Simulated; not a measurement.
What HF and r²SCAN cost for CHAlNaSi

CHAlNaSi (SMILES [SiH+]=[C]1[Na-][Al+]1) has 5 atoms, and is taken here with a charge of +1 and with spin multiplicity 1. A run at the r²SCAN-D4/def2-SVP level (70 basis functions) finished in 4.8 s, on 1 thread of an AMD EPYC (Zen 3). Every run below took under ten seconds.

Neighbour distances include: Na–Al 2.87 Å, Si–C 1.72 Å, Al–C 1.92 Å, Na–C 2.43 Å. Single points, computed with an electronic-structure code. Each one ran with 1 thread of an AMD EPYC (Zen 3).

Method     Basis                    Energy (hartree)  Wall time  Notes
r²SCAN-D4  def2-SVP (70 functions)  −732.22620        4.8 s      no search from other starts
HF         STO-3G (33 functions)    −722.15131        0.63 s

No cost ratio is given, since the runs differ in settings.

The r²SCAN-D4/def2-SVP run was launched with:
    dft run input.yaml --threads 1 --pin off --max-ram 2610MiB --events-out events.jsonl --progress --plain --runs-dir runs

Times are wall-clock times, each measured once on a host shared with other jobs, which makes it rough. The program was a development build of December 2026, and later builds may differ in speed. Unless noted, its times include a search for a lower state from other starts. Results belong to these settings; their convergence is not shown here.
